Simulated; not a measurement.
Timings for CH6FGaOSi: PBE, CCSD(T) and more

CH6FGaOSi has 11 atoms, and is taken here as neutral and with spin multiplicity 1. A run at the CCSD(T)/def2-TZVPP level (267 basis functions) finished in 6.7 min, on 4 threads of an Intel Xeon at 2.5 GHz.

Neighbour distances include: Ga–O 1.81 Å, Si–F 1.61 Å, Si–C 1.85 Å, Si–H 1.49 Å. No bond of normal length joins CH5FSi and GaHO, which come within 2.22 Å. Single points, computed with an electronic-structure code. Each one ran with 4 threads of an Intel Xeon at 2.5 GHz.

Method     Basis                       Energy (hartree)  Correlation energy (hartree)  HOMO–LUMO gap (eV)  Dipole (D)  Wall time  Notes
PBE-D4     def2-TZVPP (267 functions)  −2430.67114       –                             4.08                0.75        11 s       also forces
r²SCAN-D4  def2-TZVPP (267 functions)  −2431.20113       –                             4.51                0.77        14 s       also forces
PBE0-D4    def2-TZVPP (267 functions)  −2430.74269       –                             5.87                –           16 s
ωB97M-V    def2-TZVPP (267 functions)  −2431.14429       –                             9.78                0.84        28 s       also forces
ωB97X-V    def2-TZVPP (267 functions)  −2431.04583       –                             9.97                –           21 s
B2PLYP     def2-TZVPP (267 functions)  −2430.72140       –                             –                   –           19 s       17 frozen orbitals
MP2        def2-QZVPP (510 functions)  −2429.44914       −1.32456                      –                   –           82 s       17 frozen orbitals
CCSD(T)    def2-TZVPP (267 functions)  −2429.14221       −1.07755                      –                   –           6.7 min    17 frozen orbitals

With matching settings and hardware, B2PLYP/def2-TZVPP took about 1.2 times as long as PBE0-D4/def2-TZVPP, and CCSD(T)/def2-TZVPP about 25 times. No ratio to PBE0-D4/def2-TZVPP is drawn for MP2/def2-QZVPP, since the runs differ in settings.

The CCSD(T)/def2-TZVPP run was launched with:
    dft run in.yaml --threads 4 --pin off --events-out ev --progress --plain --max-ram 10444MiB

Each time is the wall time of a single run on a shared host, where other jobs can slow it. The program was a development build of December 2026, and later builds may differ in speed. Unless noted, its times include a search for a lower state from other starts. Results belong to these settings; their convergence is not shown here.
